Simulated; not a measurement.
# The cost of calculations on C2H4CuNS

C2H4CuNS has 9 atoms, and is taken here as neutral and with spin multiplicity 3, which need not be its ground state. A run at the PBE0-D4/def2-TZVP level (199 basis functions) needed 24 s, on 4 threads of an Arm Neoverse V2. Every run below took under five minutes.

Neighbour distances include: Cu–S 2.14 Å, Cu–N 1.82 Å, C–N 1.17 Å, C–C 1.45 Å. Single points, computed with an electronic-structure code. Settings: def2-TZVP (199 functions); unrestricted; no search from other starts. Hardware for each run: 4 threads of an Arm Neoverse V2.

| Method | Energy (hartree) | Wall time | Notes |
| --- | --- | --- | --- |
| PBE-D4 | −2171.49022 | 12 s | started from an earlier run |
| r²SCAN-D4 | −2171.94434 | 75 s | started from an earlier run |
| PBE0-D4 | −2171.50567 | 24 s |  |

No ratio to PBE-D4 is drawn for r²SCAN-D4 or PBE0-D4, because of different settings or a start from an earlier run.

The PBE0-D4 run was launched with `dft run in.yaml --threads 4 --pin off --events-out ev --progress --plain --max-ram 3916MiB`.

Times are wall-clock times, each measured once on a shared host, where other jobs can slow it. The times of the program are those of a development build of December 2026. Results belong to these settings; their convergence is not shown here.
